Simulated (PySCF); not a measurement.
# C2H3O4S at 2 levels of theory: results, times and hardware

C2H3O4S (SMILES O=C(O)CS(=O)[O-]) has 10 atoms, and is taken here with a charge of −1 and with spin multiplicity 1. An NMR calculation at the PBE0/pcSseg-1 level (141 basis functions) finished in 22 s in PySCF, on 1 thread of an Arm Neoverse V1.

Neighbour distances include: S–O 1.47 to 1.48 Å, C–S 2.08 Å, C–O 1.23 to 1.37 Å, C–C 1.43 Å. NMR calculations with field gradients, run with PySCF 2.14.0 (with in-house routines). Settings: density fitting.

| Method | Basis | Mean C shielding (ppm) | Mean H shielding (ppm) | HOMO–LUMO gap (eV) | Wall time | Hardware | Notes |
| --- | --- | --- | --- | --- | --- | --- | --- |
| B97-D | def2-TZVP (241 functions) | 64.6 | 29.07 | 3.17 | 43 s | 1 thread, Arm Neoverse V2 | also a triplet excitation |
| PBE0 | pcSseg-1 (141 functions) | 61.6 | 28.71 | 5.07 | 22 s | 1 thread, Arm Neoverse V1 | also fields on a grid |

No cost ratio is given, since the runs differ in hardware and settings.

Times are wall-clock times, each measured once on a shared host, where other jobs can slow it. The results hold for the settings shown, and need not be converged.
